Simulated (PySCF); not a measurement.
# The cost of calculations on C7H7F

C7H7F (SMILES FC1C2C=CC1C=C2) has 15 atoms, and is taken here as neutral and with spin multiplicity 1. An NMR calculation at the HSE06/pcSseg-1 level (171 basis functions) took 24 s in PySCF, on 1 thread of an Arm Neoverse V2. Every run below took under a minute.

Neighbour distances: C–F 1.37 Å, C–C 1.32 to 1.54 Å, C–H 1.07 to 1.09 Å. NMR calculations, run with PySCF 2.14.0 (with in-house routines). Settings: pcSseg-1 (171 functions); density fitting. Hardware for each run: 1 thread of an Arm Neoverse V2.

| Method | Mean C shielding (ppm) | Mean H shielding (ppm) | HOMO–LUMO gap (eV) | Wall time | Notes |
| --- | --- | --- | --- | --- | --- |
| HSE06 | 67.2 | 25.84 | 5.52 | 24 s | continuum solvent, acetone |
| PBE0 | 68.6 | 26.04 | 6.28 | 17 s |  |

No ratio is drawn from the two times, since the runs differ in settings.

Each time is the wall time of a single run on a shared host, where other jobs can slow it. The results hold for the settings shown, and need not be converged.
